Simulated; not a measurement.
# Timings for C4H6Cl2S: r²SCAN, CCSD(T) and more

C4H6Cl2S (SMILES CSC=CC(Cl)Cl) has 13 atoms, and is taken here as neutral and with spin multiplicity 1. A run at the CCSD(T)/def2-SVP level (140 basis functions) needed 23 s, on 4 threads of an Arm Neoverse V1. Every run below took under a minute.

Neighbour distances: C–Cl 1.81 Å, C–S 1.75 to 1.82 Å, C–C 1.34 to 1.48 Å, C–H 1.09 to 1.10 Å. Single points, run with an electronic-structure code. Each run used 4 threads of an Arm Neoverse V1.
- MP2 (def2-TZVPP, 334 functions; 19 frozen orbitals): 10 s; energy −1472.77555 hartree, correlation energy −1.21982 hartree
- CCSD(T) (def2-SVP, 140 functions; 19 frozen orbitals): 23 s; energy −1471.97718 hartree, correlation energy −1.05455 hartree

No ratio is drawn from the two times, since the runs differ in settings.

Another geometry was used too. Neighbour distances: C–Cl 1.77 to 1.81 Å, C–S 1.74 to 1.82 Å, C–C 1.33 to 1.48 Å, C–H 1.08 to 1.09 Å. Single point, computed with an electronic-structure code. Settings: def2-SVP (140 functions); no search from other starts. r²SCAN-D4 took 2.1 s on 4 threads of an Arm Neoverse V1. Result: energy −1473.89208 hartree.

The CCSD(T)/def2-SVP run was launched with `dft run input.yaml --threads 4 --pin off --max-ram 7830MiB --events-out events.jsonl --progress --plain --runs-dir runs`.

Times are wall-clock times, each measured once on a host shared with other jobs, which makes it rough. The times of the program are those of a development build of December 2026. Unless noted, its times include a search for a lower state from other starts. Results belong to these settings; their convergence is not shown here.
